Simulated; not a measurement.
The cost of calculations on SbTe2

The system is a crystal of composition SbTe2. A relaxation of cell and atoms at the r²SCAN level (3 atoms, 12×12×8 k mesh) took 60 s, on 1 thread of an Intel Xeon 6975P-C (Granite Rapids). Every run below took under five minutes.

Starting cell: 3 atoms, space group P-3m1, edges of 4.358, 4.358 and 5.818 Å, angles of 90°, 90° and 120°, 31.89 Å³ per atom. Relaxations of cell and atoms, run with an electronic-structure code. Settings: a 12×12×8 k mesh; no spin polarisation.

Method  Basis        Relaxed volume (Å³/atom)  Gap (eV)  Wall time  Hardware
PBE     PAW, 420 eV  32.30                     none      2.1 min    1 thread, AMD EPYC 7R43 (Zen 3)
r²SCAN  PAW, 500 eV  31.92                     none      60 s       1 thread, Intel Xeon 6975P-C (Granite Rapids)

No cost ratio is given, since the runs differ in hardware and settings.

The r²SCAN run was launched with:
    dft run input.yaml --threads 1 --pin off --max-ram 2560MiB --backend cpu --events-out ev --progress --plain --runs-dir out

Each time is the wall time of a single run on a shared host, where other jobs can slow it. The times of the program are those of a development build of December 2026. Results belong to these settings; their convergence is not shown here.
